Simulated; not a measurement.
# How long does PBE0 take for C10H15Ga?

C10H15Ga has 26 atoms, and is taken here with a charge of +1 and with spin multiplicity 2. A run at the PBE0-D4/def2-TZVP level (448 basis functions) needed 3.1 min, on 4 threads of an Arm Neoverse V2. Every run below took under five minutes.

Neighbour distances: Ga–C 2.43 Å, C–C 1.44 to 1.50 Å, C–H 1.11 Å. Single points, run with an electronic-structure code. Settings: def2-TZVP (448 functions); unrestricted; no search from other starts. Each run used 4 threads of an Arm Neoverse V2.

| Method | Energy (hartree) | Wall time | Notes |
| --- | --- | --- | --- |
| PBE-D4 | −2314.04882 | 60 s | started from an earlier run |
| BHLYP-D4 | −2314.59208 | 2.7 min | started from an earlier run |
| PBE0-D4 | −2314.13663 | 3.1 min |  |

No ratio to PBE-D4 is drawn for BHLYP-D4 or PBE0-D4, because of different settings or a start from an earlier run.

The PBE0-D4 run was launched with `dft run in.yaml --threads 4 --pin off --events-out ev --progress --plain --max-ram 6963MiB`.

Each time is the wall time of a single run on a host shared with other jobs, which makes it rough. The times of the program are those of a development build of December 2026. Results belong to these settings; their convergence is not shown here.
